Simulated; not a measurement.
# C6H10O4: results and run times by method

C6H10O4 (SMILES COC(=O)C(C)C(=O)OC) has 20 atoms, and is taken here as neutral and with spin multiplicity 1. A run at the CCSD(T)/def2-TZVPP level (450 basis functions) took 38 s, on one NVIDIA H100 GPU and 4 threads of an AMD EPYC 7R13 (Zen 3).

Neighbour distances: C–O 1.20 to 1.42 Å, C–C 1.51 to 1.52 Å, C–H 1.09 Å. Single points, computed with an electronic-structure code. Hardware for each run: one NVIDIA H100 GPU and 4 threads of an AMD EPYC 7R13 (Zen 3).

| Method | Basis | Energy (hartree) | Correlation energy (hartree) | HOMO–LUMO gap (eV) | Dipole (D) | Wall time | Notes |
| --- | --- | --- | --- | --- | --- | --- | --- |
| LDA | def2-TZVPP (450 functions) | −531.49142 | – | 4.99 | – | 5.5 s |  |
| revPBE-D4 | def2-TZVPP (450 functions) | −535.68269 | – | 5.08 | – | 5.5 s |  |
| B97M-V | def2-TZVPP (450 functions) | −535.71310 | – | 5.89 | – | 9.5 s |  |
| r²SCAN-D4 | def2-TZVPP (450 functions) | −535.51632 | – | 5.62 | 1.49 | 7.0 s | also forces |
| CAM-B3LYP-D4 | def2-TZVPP (450 functions) | −535.58699 | – | 10.53 | – | 6.0 s |  |
| HSE06-D4 | def2-TZVPP (450 functions) | −535.17872 | – | 7.03 | – | 4.5 s |  |
| PBE0-D4 | def2-TZVPP (450 functions) | −535.20667 | – | 7.83 | – | 4.2 s |  |
| B2PLYP | def2-TZVPP (450 functions) | −535.39025 | – | – | – | 7.5 s | 10 frozen orbitals |
| MP2 | def2-QZVPP (870 functions) | −534.80648 | −2.05617 | – | – | 11 s | 10 frozen orbitals |
| RPA@PBE | def2-TZVPP (450 functions) | −535.62928 | −3.02308 | – | – | 7.5 s | 10 frozen orbitals |
| CCSD(T) | def2-TZVPP (450 functions) | −534.77164 | −2.04525 | – | – | 38 s | 10 frozen orbitals |

No ratio to LDA/def2-TZVPP is drawn for the higher levels, because of different settings or a GPU on a shared host.

The CCSD(T)/def2-TZVPP run was launched with `dft run in.yaml --threads 4 --pin off --events-out ev --progress --plain --max-ram 66560MiB --backend cuda --devices 0, --max-vram 37GiB`.

Each time is the wall time of a single run on a shared host, where other jobs can slow it. Other jobs may have used the GPU too. The program was a development build of December 2026, and later builds may differ in speed. Unless noted, its times include a search for a lower state from other starts. The results hold for the settings shown, and need not be converged.
